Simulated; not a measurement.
# The cost of calculations on CH5GaS

CH5GaS has 8 atoms, and is taken here as neutral and with spin multiplicity 1. A run at the r²SCAN-D4/def2-SVP level (89 basis functions) finished in 8.0 s, on 2 threads of an Intel Xeon at 2.5 GHz (Skylake/Cascade Lake). Every run below took under a minute.

Neighbour distances include: Ga–S 2.68 Å, Ga–C 2.18 Å, C–S 1.87 Å, S–H 1.34 Å. No bond of normal length joins CH3GaS, H and H, which come within 0.82 Å. Single points, run with an electronic-structure code. Hardware for each run: 2 threads of an Intel Xeon at 2.5 GHz (Skylake/Cascade Lake).
- r²SCAN-D4 (def2-SVP, 89 functions; no search from other starts): 8.0 s; energy −2363.63158 hartree
- HF (STO-3G, 37 functions): 13 s; energy −2334.21799 hartree

No ratio is drawn from the two times, since the runs differ in settings. A busy host probably lengthened the runs of r²SCAN-D4/def2-SVP and HF/STO-3G.

The r²SCAN-D4/def2-SVP run was launched with `dft run input.yaml --threads 2 --pin off --max-ram 4350MiB --events-out events.jsonl --progress --plain --runs-dir runs`.

Times are wall-clock times, each measured once on a shared host, where other jobs can slow it. The times of the program are those of a development build of December 2026. Unless noted, its times include a search for a lower state from other starts. Results belong to these settings; their convergence is not shown here.
